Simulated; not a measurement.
# What HF and r²SCAN cost for CH3F2GeSi

CH3F2GeSi has 8 atoms, and is taken here with a charge of +1 and with spin multiplicity 1. A run at the r²SCAN-D4/def2-SVP level (107 basis functions) needed 1.0 s, on 2 threads of an Intel Xeon 6975P-C (Granite Rapids). Every run below took under ten seconds.

Neighbour distances include: Ge–C 2.21 Å, Si–F 1.56 Å, Si–C 1.82 Å, Ge–H 1.62 Å. Single points, computed with an electronic-structure code. Each run used 2 threads of an Intel Xeon 6975P-C (Granite Rapids).

| Method | Basis | Energy (hartree) | HOMO–LUMO gap (eV) | Wall time | Notes |
| --- | --- | --- | --- | --- | --- |
| r²SCAN-D4 | def2-SVP (107 functions) | −2605.18215 | 2.81 | 1.0 s | no search from other starts |
| HF | STO-3G (45 functions) | −2572.37104 | – | 0.16 s |  |

No ratio is drawn from the two times, since the runs differ in settings.

The r²SCAN-D4/def2-SVP run was launched with `dft run input.yaml --threads 2 --pin off --max-ram 4350MiB --events-out events.jsonl --progress --plain --runs-dir runs`.

Times are wall-clock times, each measured once on a host shared with other jobs, which makes it rough. The times of the program are those of a development build of December 2026. Unless noted, its times include a search for a lower state from other starts. Results belong to these settings; their convergence is not shown here.
